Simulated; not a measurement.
# The cost of calculations on C2H4ClNS

C2H4ClNS (SMILES CN=C(S)Cl) has 9 atoms, and is taken here as neutral and with spin multiplicity 1. A run at the CCSD(T)/def2-TZVPP level (233 basis functions) took 89 s, on 4 threads of an Arm Neoverse V2. Every run below took under five minutes.

Neighbour distances include: C–Cl 1.77 Å, C–S 1.75 Å, C–N 1.24 to 1.43 Å, S–H 1.34 Å. Single points, run with an electronic-structure code. Each run used 4 threads of an Arm Neoverse V2.

| Method | Basis | Energy (hartree) | Correlation energy (hartree) | HOMO–LUMO gap (eV) | Dipole (D) | Wall time | Notes |
| --- | --- | --- | --- | --- | --- | --- | --- |
| BLYP-D4 | def2-TZVPP (233 functions) | −991.79121 | – | 4.85 | – | 1.4 s |  |
| revPBE-D4 | def2-TZVPP (233 functions) | −991.66177 | – | 4.89 | – | 1.5 s |  |
| B97M-V | def2-TZVPP (233 functions) | −991.59786 | – | 5.47 | – | 6.5 s |  |
| r²SCAN-D4 | def2-TZVPP (233 functions) | −991.69454 | – | 5.28 | 1.20 | 3.4 s | also forces |
| HSE06-D4 | def2-TZVPP (233 functions) | −991.36224 | – | 6.25 | – | 2.7 s |  |
| LC-ωPBE | def2-TZVPP (233 functions) | −991.49160 | – | 11.98 | – | 1.9 s |  |
| PBE0-D4 | def2-TZVPP (233 functions) | −991.38481 | – | 7.03 | – | 2.8 s |  |
| PBE-QIDH | def2-TZVPP (233 functions) | −991.18493 | – | – | – | 4.0 s | 13 frozen orbitals |
| MP2 | def2-QZVPP (431 functions) | −990.59563 | −0.97252 | – | – | 19 s | 13 frozen orbitals |
| RPA@PBE | def2-TZVPP (233 functions) | −990.99601 | −1.46540 | – | – | 3.6 s | 13 frozen orbitals |
| CCSD(T) | def2-TZVPP (233 functions) | −990.58413 | −0.99087 | – | – | 89 s | 13 frozen orbitals |

At the same numerical settings on the same kind of machine, PBE-QIDH/def2-TZVPP took about 2.8 times as long as BLYP-D4/def2-TZVPP, RPA@PBE/def2-TZVPP about 2.5 times and CCSD(T)/def2-TZVPP about 61 times. No ratio to BLYP-D4/def2-TZVPP is drawn for r²SCAN-D4/def2-TZVPP or MP2/def2-QZVPP, since the runs differ in settings.

The CCSD(T)/def2-TZVPP run was launched with `dft run in.yaml --threads 4 --pin off --events-out ev --progress --plain --max-ram 10444MiB`.

Each time is the wall time of a single run on a shared host, where other jobs can slow it. The times of the program are those of a development build of December 2026. Unless noted, its times include a search for a lower state from other starts. Results belong to these settings; their convergence is not shown here.
